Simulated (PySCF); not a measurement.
Timings for C7H11N: BLYP, PBE0 and more

C7H11N (SMILES C=CC=NC(C)=CC) has 19 atoms, and is taken here as neutral and with spin multiplicity 1. An NMR calculation at the PBE0/pcSseg-1 level (191 basis functions) finished in 41 s in PySCF, on 1 thread of an Intel Xeon Platinum 8375C (Ice Lake). Every run below took under a minute.

Neighbour distances: C–N 1.27 to 1.38 Å, C–C 1.33 to 1.51 Å, C–H 1.08 to 1.10 Å. NMR calculations, run with PySCF 2.14.0 (with in-house routines). Settings: density fitting. Each one ran with 1 thread of an Intel Xeon Platinum 8375C (Ice Lake).

Method  Basis                     Mean C shielding (ppm)  Mean H shielding (ppm)  HOMO–LUMO gap (eV)  Wall time  Notes
BLYP    6-311G** (210 functions)  77.8                    28.07                   2.83                48 s
B3LYP   STO-3G (51 functions)     147.4                   29.23                   4.97                5.0 s
PBE0    pcSseg-1 (191 functions)  80.5                    27.54                   4.59                41 s       also field gradients, a triplet excitation and fields on a grid

No ratio to BLYP/6-311G** is drawn for B3LYP/STO-3G or PBE0/pcSseg-1, since the runs differ in settings.

Each time is the wall time of a single run on a host shared with other jobs, which makes it rough. Results belong to these settings; their convergence is not shown here.
